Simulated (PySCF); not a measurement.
What WP04 and PBE0 cost for C3H4BF3

C3H4BF3 (SMILES CBC(F)=C(F)F) has 11 atoms, and is taken here as neutral and with spin multiplicity 1. An NMR calculation at the PBE0/pcSseg-1 level (139 basis functions) needed 11 s in PySCF, on 1 thread of an Arm Neoverse V1.

Neighbour distances include: C–F 1.30 to 1.35 Å, C–C 1.35 Å, B–C 1.53 to 1.56 Å, C–H 1.10 to 1.11 Å. NMR calculations, run with PySCF 2.14.0 (with in-house routines). Settings: density fitting. Hardware for each run: 1 thread of an Arm Neoverse V1.

Method  Basis                     Mean C shielding (ppm)  Mean H shielding (ppm)  HOMO–LUMO gap (eV)  Wall time  Notes
PBE0    pcSseg-1 (139 functions)  75.9                    28.65                   5.91                11 s       continuum solvent, water
WP04    pcSseg-2 (308 functions)  59.7                    29.37                   5.05                56 s

No ratio is drawn from the two times, since the runs differ in settings.

Times are wall-clock times, each measured once on a host shared with other jobs, which makes it rough. Results belong to these settings; their convergence is not shown here.
